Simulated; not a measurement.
# C2H5AlF2O: results and run times by method

C2H5AlF2O (SMILES [OH][Al]([F])[CH2]CF) has 11 atoms, and is taken here as neutral and with spin multiplicity 1. A run at the CCSD(T)/def2-TZVPP level (267 basis functions) needed 5.0 min, on 4 threads of an Arm Neoverse V1.

Neighbour distances include: Al–F 1.65 Å, Al–O 1.69 Å, Al–C 1.94 Å, C–F 1.39 Å. Single points, run with an electronic-structure code. Hardware for each run: 4 threads of an Arm Neoverse V1.

| Method | Basis | Energy (hartree) | Correlation energy (hartree) | HOMO–LUMO gap (eV) | Dipole (D) | Wall time | Notes |
| --- | --- | --- | --- | --- | --- | --- | --- |
| PBE-D4 | def2-TZVPP (267 functions) | −596.35983 | – | 6.14 | 1.82 | 2.8 s | also forces |
| r²SCAN-D4 | def2-TZVPP (267 functions) | −596.67899 | – | 6.94 | 1.94 | 6.0 s | also forces |
| B3LYP-D4 | def2-TZVPP (267 functions) | −596.90977 | – | 7.88 | 1.97 | 5.5 s | also forces |
| PBE0-D4 | def2-TZVPP (267 functions) | −596.39218 | – | 8.45 | – | 3.3 s |  |
| ωB97X-V | def2-TZVPP (267 functions) | −596.71384 | – | 12.75 | – | 8.5 s |  |
| B2PLYP | def2-TZVPP (267 functions) | −596.53195 | – | – | – | 6.0 s | 10 frozen orbitals |
| MP2 | def2-QZVPP (505 functions) | −595.89563 | −1.25635 | – | – | 26 s | 10 frozen orbitals |
| CCSD(T) | def2-TZVPP (267 functions) | −595.83878 | −1.22359 | – | – | 5.0 min | 10 frozen orbitals |

On like hardware and at like settings, r²SCAN-D4/def2-TZVPP took about 2.1 times as long as PBE-D4/def2-TZVPP, and B3LYP-D4/def2-TZVPP about 2.0 times. No ratio to PBE-D4/def2-TZVPP is drawn for the other higher levels, since the runs differ in settings.

The CCSD(T)/def2-TZVPP run was launched with `dft run in.yaml --threads 4 --pin off --events-out ev --progress --plain --max-ram 10444MiB`.

Times are wall-clock times, each measured once on a host shared with other jobs, which makes it rough. The times of the program are those of a development build of December 2026. Unless noted, its times include a search for a lower state from other starts. Results belong to these settings; their convergence is not shown here.
